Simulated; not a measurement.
# What PBE and r²SCAN cost for Rb4CaSe4O14

The system is a periodic cell of composition Rb4CaSe4O14. A run at the r²SCAN level (23 atoms, 5×5×4 k mesh) needed 10 min, on 2 threads of an Arm Neoverse V1.

Cell: 23 atoms, space group P1, edges of 7.674, 8.120 and 8.755 Å, angles of 113.5°, 91.4° and 93.6°, 21.68 Å³ per atom. Single points with forces, stress, populations and field gradients, computed with an electronic-structure code. Settings: a 5×5×4 k mesh; no spin polarisation. Each run used 2 threads of an Arm Neoverse V1.

| Method | Basis | Gap (eV) | Pressure (GPa) | Largest force (eV/Å) | Wall time |
| --- | --- | --- | --- | --- | --- |
| PBE | PAW, 420 eV | 1.69 | −0.6 | 0.364 | 6.4 min |
| r²SCAN | PAW, 500 eV | 2.07 | −3.5 | 1.188 | 10 min |

No ratio is drawn from the two times, since the runs differ in settings.

The r²SCAN run was launched with `dft run input.yaml --threads 2 --pin off --max-ram 5120MiB --backend cpu --events-out ev --progress --plain --runs-dir out`.

Each time is the wall time of a single run on a host shared with other jobs, which makes it rough. The times of the program are those of a development build of December 2026. Gaps are read on the k mesh, which can miss the band edges. The results hold for the settings shown, and need not be converged.
